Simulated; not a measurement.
# NaScCl4: results and run times by method

The system is a periodic cell of composition NaScCl4. A relaxation of cell and atoms at the r²SCAN+rVV10 level (6 atoms, 6×6×6 k mesh) took 2.1 min, on 2 threads of an AMD EPYC 7R13 (Zen 3).

Starting cell: 6 atoms, edges of 6.112 Å, angles of 107.1°, 110.8° and 110.6°, 29.25 Å³ per atom. Relaxation of cell and atoms, computed with an electronic-structure code. Settings: plane waves to 500 eV with PAW; a 6×6×6 k mesh; no spin polarisation. r²SCAN+rVV10 took 2.1 min on 2 threads of an AMD EPYC 7R13 (Zen 3). Result: relaxed volume 27.56 Å³/atom, gap 4.47 eV.

Starting cell: 6 atoms, space group I222, edges of 6.211 Å, angles of 128.6°, 122.7° and 80.5°, 25.33 Å³ per atom. Relaxation of cell and atoms, computed with an electronic-structure code. Further output: fields on a grid. Settings: plane waves to 420 eV with PAW; a 6×6×6 k mesh; no spin polarisation. PBEsol took 2.0 min on 2 threads of an AMD EPYC 7R13 (Zen 3). Result: relaxed volume 29.25 Å³/atom, gap 4.21 eV.

The r²SCAN+rVV10 run was launched with `dft run input.yaml --threads 2 --pin off --max-ram 20275MiB --backend cpu --events-out ev --progress --plain --runs-dir out`.

Times are wall-clock times, each measured once on a shared host, where other jobs can slow it. The program was a development build of December 2026, and later builds may differ in speed. Gaps are read on the k mesh, which can miss the band edges. The results hold for the settings shown, and need not be converged.
